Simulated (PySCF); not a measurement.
# What HF and MP2 cost for C3H9NP

C3H9NP (SMILES CCN(C)[PH-]) has 14 atoms, and is taken here with a charge of −1 and with spin multiplicity 1. A run at the MP2/6-31G level (67 basis functions) finished in 11 s in PySCF, on 1 thread of an AMD EPYC 9R14 (Zen 4).

Neighbour distances include: P–N 1.78 Å, C–N 1.44 Å, C–C 1.53 Å, P–H 1.37 Å. Single points, computed with PySCF 2.14.0. Each one ran with 1 thread of an AMD EPYC 9R14 (Zen 4).
- HF (def2-SVP, 119 functions; also forces): 13 s; energy −513.72627 hartree, HOMO–LUMO gap 9.16 eV
- B3LYP (6-31G*, 97 functions; Cartesian functions; also forces): 33 s; energy −515.80063 hartree, HOMO–LUMO gap 4.57 eV
- PBE0 (def2-SVP, 119 functions; also forces): 36 s; energy −515.22288 hartree, HOMO–LUMO gap 4.05 eV
- ωB97X (def2-SVP, 119 functions; also forces): 71 s; energy −515.51354 hartree, HOMO–LUMO gap 8.26 eV
- B2PLYP (6-31G*, 92 functions; 9 frozen orbitals): 18 s; energy −515.40840 hartree
- MP2 (6-31G, 67 functions; 9 frozen orbitals; also forces): 11 s; energy −514.27841 hartree, correlation energy −0.44357 hartree

With matching settings and hardware, PBE0/def2-SVP took about 2.7 times as long as HF/def2-SVP. No ratio to HF/def2-SVP is drawn for B3LYP/6-31G*, B2PLYP/6-31G* or MP2/6-31G, since the runs differ in settings. The highest filled level lies above zero in at least one run, where the extra charge is then held only by the finite basis.

The MP2/6-31G run was launched with `OMP_NUM_THREADS=1 python run.py`.

Each time is the wall time of a single run on a host shared with other jobs, which makes it rough. The results hold for the settings shown, and need not be converged.
